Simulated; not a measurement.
# The cost of calculations on C6H4O2S

C6H4O2S (SMILES O=Cc1ccc(C=O)s1) has 13 atoms, and is taken here as neutral and with spin multiplicity 1. A run at the CCSD(T)/def2-SVP level (150 basis functions) took 96 s, on 2 threads of an Arm Neoverse V2.

Neighbour distances: C–S 1.74 Å, C–O 1.21 Å, C–C 1.39 to 1.47 Å, C–H 1.09 to 1.12 Å. Single points, computed with an electronic-structure code. Each run used 2 threads of an Arm Neoverse V2.
- MP2 (def2-TZVPP, 346 functions; 13 frozen orbitals): 29 s; energy −778.48478 hartree, correlation energy −1.56511 hartree
- CCSD(T) (def2-SVP, 150 functions; 13 frozen orbitals): 96 s; energy −777.69820 hartree, correlation energy −1.35612 hartree

No cost ratio is given, since the runs differ in settings.

Another geometry was used too. Neighbour distances: C–S 1.73 Å, C–O 1.20 Å, C–C 1.38 to 1.45 Å, C–H 1.08 to 1.11 Å. Single point, computed with an electronic-structure code. Settings: def2-SVP (150 functions); no search from other starts. r²SCAN-D4 took 4.5 s on 2 threads of an Arm Neoverse V2. Result: energy −779.02411 hartree, HOMO–LUMO gap 2.83 eV.

The CCSD(T)/def2-SVP run was launched with `dft run input.yaml --threads 2 --pin off --max-ram 5220MiB --events-out events.jsonl --progress --plain --runs-dir runs`.

Each time is the wall time of a single run on a host shared with other jobs, which makes it rough. The program was a development build of December 2026, and later builds may differ in speed. Unless noted, its times include a search for a lower state from other starts. Results belong to these settings; their convergence is not shown here.
